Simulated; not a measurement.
# How long does r²SCAN take for AuIn3F3?

The system is a crystal of composition AuIn3F3. A run at the r²SCAN level (7 atoms, 8×8×4 k mesh) took 63 s, on 1 thread of an Arm Neoverse V1. Every run below took under five minutes.

Cell: 7 atoms, space group Pmmm, edges of 4.327, 4.578 and 7.931 Å, angles of 90°, 22.44 Å³ per atom. Single points with forces and stress, computed with an electronic-structure code. Settings: no spin polarisation. Each one ran with 1 thread of an Arm Neoverse V1.

| Method | Basis | k mesh | Gap (eV) | Pressure (GPa) | Largest force (eV/Å) | Wall time |
| --- | --- | --- | --- | --- | --- | --- |
| PBE | PAW, 420 eV | 6×6×4 | none | −0.3 | 0.389 | 22 s |
| r²SCAN | PAW, 500 eV | 8×8×4 | none | −2.8 | 0.105 | 63 s |

No ratio is drawn from the two times, since the runs differ in settings.

The r²SCAN run was launched with `dft run input.yaml --threads 1 --pin off --max-ram 2560MiB --backend cpu --events-out ev --progress --plain --runs-dir out`.

Times are wall-clock times, each measured once on a shared host, where other jobs can slow it. The times of the program are those of a development build of December 2026. Results belong to these settings; their convergence is not shown here.
